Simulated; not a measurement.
# Timings for CHFSSe: HF and r²SCAN

CHFSSe (SMILES FC=[Se]=S) has 5 atoms, and is taken here as neutral and with spin multiplicity 1. A run at the r²SCAN-D4/def2-SVP level (83 basis functions) finished in 1.9 s, on 1 thread of an Arm Neoverse V2. Every run below took under ten seconds.

Neighbour distances: Se–S 2.04 Å, C–Se 1.79 Å, C–F 1.33 Å, C–H 1.08 Å. Single points, run with an electronic-structure code. Hardware for each run: 1 thread of an Arm Neoverse V2.
- r²SCAN-D4 (def2-SVP, 83 functions; no search from other starts): 1.9 s; energy −2937.61480 hartree
- HF (STO-3G, 38 functions): 0.30 s; energy −2902.60739 hartree

No ratio is drawn from the two times, since the runs differ in settings.

The r²SCAN-D4/def2-SVP run was launched with `dft run input.yaml --threads 1 --pin off --max-ram 2610MiB --events-out events.jsonl --progress --plain --runs-dir runs`.

Times are wall-clock times, each measured once on a host shared with other jobs, which makes it rough. The times of the program are those of a development build of December 2026. Unless noted, its times include a search for a lower state from other starts. The results hold for the settings shown, and need not be converged.
